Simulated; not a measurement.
How long does PBE0 take for Sn9AsH16?

Sn9AsH16 has 26 atoms, and is taken here as neutral and with spin multiplicity 2. A run at the PBE0-D4/def2-TZVP level (594 basis functions) took 15 s, on one NVIDIA H100 GPU and 2 threads of an AMD EPYC 7R13 (Zen 3). Every run below took under five minutes.

Neighbour distances: Sn–Sn 2.80 Å, Sn–As 2.66 Å, Sn–H 1.71 to 1.72 Å, As–H 1.51 Å. Single points, computed with an electronic-structure code. Settings: def2-TZVP (594 functions); unrestricted; no search from other starts; density fitting; core potential. Each run used one NVIDIA H100 GPU and 2 threads of an AMD EPYC 7R13 (Zen 3).

Method      Energy (hartree)  Wall time  Notes
PBE-D4      −4173.95021       9.5 s      started from an earlier run
PBE0-D4     −4174.11648       15 s
r²SCAN0-D4  −4174.76722       13 s       started from an earlier run

No ratio to PBE-D4 is drawn for PBE0-D4 or r²SCAN0-D4, because of different settings or a start from an earlier run.

The starting geometry is the same as above. Geometry optimisation, computed with an electronic-structure code. Settings: def2-SVP (346 functions); unrestricted; no search from other starts; core potential. r²SCAN-D4 took 84 s on one NVIDIA H100 GPU and 2 threads of an AMD EPYC 7R13 (Zen 3). Result: energy −4174.71036 hartree, dipole 1.67 D.

The PBE0-D4/def2-TZVP run was launched with:
    dft run in.yaml --threads 2 --pin off --events-out ev --progress --plain --max-ram 32768MiB --backend cuda --devices 0, --max-vram 18GiB

Each time is the wall time of a single run on a host shared with other jobs, which makes it rough. Other jobs may have used the GPU too. The program was a development build of December 2026, and later builds may differ in speed. The results hold for the settings shown, and need not be converged.
